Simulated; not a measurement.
# What PBE and CCSD(T) cost for C4Sn

C4Sn has 5 atoms, and is taken here as neutral and with spin multiplicity 3, which need not be its ground state. A run at the CCSD(T)/def2-TZVPP level (174 basis functions) needed 8.3 min, on 4 threads of an Arm Neoverse V1, building on an earlier run.

Neighbour distances: Sn–C 2.10 Å, C–C 1.23 to 1.36 Å. Single points, computed with an electronic-structure code. Settings: unrestricted; no search from other starts. Hardware for each run: 4 threads of an Arm Neoverse V1.

| Method | Basis | Energy (hartree) | Correlation energy (hartree) | Wall time | Notes |
| --- | --- | --- | --- | --- | --- |
| LDA | def2-TZVP (174 functions) | −364.77356 | – | 9.0 s | core potential; started from an earlier run |
| PBE-D4 | def2-TZVP (174 functions) | −366.33292 | – | 16 s | core potential; started from an earlier run |
| r²SCAN-D4 | def2-TZVP (174 functions) | −366.51008 | – | 37 s | core potential; started from an earlier run |
| HF | STO-3G (47 functions) | −6112.60859 | – | 4.0 s |  |
| B3LYP-D4 | def2-TZVP (174 functions) | −366.60455 | – | 20 s | core potential; started from an earlier run |
| PBE0-D4 | def2-TZVP (174 functions) | −366.33229 | – | 26 s | core potential; started from an earlier run |
| MP2 | def2-TZVP (174 functions) | −365.45206 | −0.79511 | 46 s | 8 frozen orbitals; core potential; started from an earlier run |
| CCSD(T) | def2-TZVPP (174 functions) | −365.52201 | −0.86507 | 8.3 min | 8 frozen orbitals; core potential; started from an earlier run |

No ratio to PBE-D4/def2-TZVP is drawn for the higher levels, because of different settings or a start from an earlier run. ⟨S²⟩ of the unrestricted determinant reaches 2.65, against 2.00 for a pure spin state.

The CCSD(T)/def2-TZVPP run was launched with `dft run in.yaml --threads 4 --pin off --events-out ev --progress --plain --max-ram 4787MiB`.

Each time is the wall time of a single run on a shared host, where other jobs can slow it. The program was a development build of December 2026, and later builds may differ in speed. Results belong to these settings; their convergence is not shown here.
